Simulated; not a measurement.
# What PBE and PBE0 cost for InSiH3Cl2

InSiH3Cl2 has 7 atoms, and is taken here with a charge of +1 and with spin multiplicity 2. A run at the PBE0-D4/def2-TZVP level (179 basis functions) needed 6.5 s, on 4 threads of an Arm Neoverse V1, building on an earlier run.

Neighbour distances: In–Cl 2.35 Å, In–Si 2.56 Å, Si–H 1.49 Å. Single points, run with an electronic-structure code. Settings: def2-TZVP (179 functions); unrestricted; no search from other starts; core potential; started from an earlier run. Each run used 4 threads of an Arm Neoverse V1.

| Method | Energy (hartree) | Wall time |
| --- | --- | --- |
| PBE-D4 | −1401.09637 | 4.0 s |
| r²SCAN-D4 | −1401.59822 | 10 s |
| PBE0-D4 | −1401.18612 | 6.5 s |

No ratio to PBE-D4 is drawn for r²SCAN-D4 or PBE0-D4, because of a start from an earlier run.

The PBE0-D4 run was launched with `dft run in.yaml --threads 4 --pin off --events-out ev --progress --plain --max-ram 3916MiB`.

Each time is the wall time of a single run on a shared host, where other jobs can slow it. The program was a development build of December 2026, and later builds may differ in speed. Results belong to these settings; their convergence is not shown here.
